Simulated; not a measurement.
# CH2OSSi at 6 levels of theory: results, times and hardware

CH2OSSi has 6 atoms, and is taken here as neutral and with spin multiplicity 1. A run at the CCSD(T)/def2-TZVPP level (174 basis functions) finished in 37 s, on 2 threads of an Arm Neoverse V2.

Neighbour distances include: Si–O 1.66 Å, C–S 1.59 Å, Si–C 1.75 Å, S–H 1.38 Å. Single points, run with an electronic-structure code. Settings: def2-TZVPP (174 functions). Each run used 2 threads of an Arm Neoverse V2.

| Method | Energy (hartree) | Correlation energy (hartree) | HOMO–LUMO gap (eV) | Wall time | Notes |
| --- | --- | --- | --- | --- | --- |
| PBE-D4 | −801.78384 | – | – | 1.8 s |  |
| r²SCAN-D4 | −802.10736 | – | – | 3.6 s |  |
| B3LYP-D4 | −802.26559 | – | – | 2.5 s |  |
| PBE0-D4 | −801.83102 | – | 3.58 | 2.5 s |  |
| ωB97M-V | −802.14152 | – | – | 8.5 s |  |
| CCSD(T) | −801.08122 | −0.72888 | – | 37 s | 12 frozen orbitals |

On like hardware and at like settings, r²SCAN-D4 took about 2.0 times as long as PBE-D4, ωB97M-V about 4.9 times and CCSD(T) about 21 times.

The CCSD(T) run was launched with `dft run in.yaml --threads 2 --pin off --events-out ev --progress --plain --max-ram 4352MiB`.

Times are wall-clock times, each measured once on a host shared with other jobs, which makes it rough. The program was a development build of December 2026, and later builds may differ in speed. Unless noted, its times include a search for a lower state from other starts. Results belong to these settings; their convergence is not shown here.
